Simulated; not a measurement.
# What PBE and CCSDT(Q) cost for PdO

PdO has 2 atoms, and is taken here with a charge of +1 and with spin multiplicity 2. A run at the CCSDT(Q)/def2-TZVPP level (87 basis functions) needed 1.8 min, on one NVIDIA H100 GPU and 2 threads of an AMD EPYC 7R13 (Zen 3). Every run below took under five minutes.

Neighbour distances: Pd–O 1.83 Å. Single points, run with an electronic-structure code. Settings: def2-TZVPP (87 functions); core potential.

| Method | Energy (hartree) | Correlation energy (hartree) | Wall time | Hardware | Notes |
| --- | --- | --- | --- | --- | --- |
| PBE | −202.67239 | – | 27 s | 1 thread, AMD EPYC 7R13 (Zen 3) | unrestricted |
| B97M-V | −202.68624 | – | 64 s | 1 thread, AMD EPYC 7R13 (Zen 3) | unrestricted |
| r²SCAN | −202.73267 | – | 40 s | 1 thread, AMD EPYC 7R13 (Zen 3) | unrestricted; also forces |
| HF | −201.59885 | – | 21 s | 1 thread, AMD EPYC 7R13 (Zen 3) | unrestricted |
| B3LYP | −202.76205 | – | 32 s | 1 thread, AMD EPYC 7R13 (Zen 3) | unrestricted |
| PBE0 | −202.62855 | – | 27 s | 1 thread, AMD EPYC 7R13 (Zen 3) | unrestricted; also forces |
| ωB97M-V | −202.61644 | – | 1.8 min | 1 thread, AMD EPYC 7R13 (Zen 3) | unrestricted; also forces |
| B2PLYP | −202.48535 | – | 50 s | 1 thread, AMD EPYC 7R13 (Zen 3) | 5 frozen orbitals; unrestricted |
| RPA@PBE | −202.29886 | −0.82072 | 38 s | 1 thread, AMD EPYC 7R13 (Zen 3) | 5 frozen orbitals; unrestricted |
| CCSD(T) | −202.09188 | −0.55822 | 35 s | 1 × NVIDIA H100 + 2 threads, AMD EPYC 7R13 (Zen 3) | 5 frozen orbitals; restricted open-shell; also forces |
| CCSDT(Q) | −202.09473 | −0.56107 | 1.8 min | 1 × NVIDIA H100 + 2 threads, AMD EPYC 7R13 (Zen 3) | 5 frozen orbitals; restricted open-shell |

No ratio to PBE is drawn for the higher levels, because of different hardware or settings or searches for a lower state. ⟨S²⟩ of the unrestricted determinant reaches 1.77, against 0.75 for a pure spin state. CCSDT(Q) lies 2.85 millihartree below CCSD(T). The T1 diagnostic reaches 0.062, so coupled cluster is less dependable here than usual.

The CCSDT(Q) run was launched with `dft run in.yaml --threads 2 --pin off --events-out ev --progress --plain --max-ram 24576MiB --backend cuda --devices 0, --max-vram 18GiB`.

Times are wall-clock times, each measured once on a host shared with other jobs, which makes it rough. Other jobs may have used the GPU too. The times of the program are those of a development build of December 2026. Unless noted, its times include a search for a lower state from other starts. The results hold for the settings shown, and need not be converged.
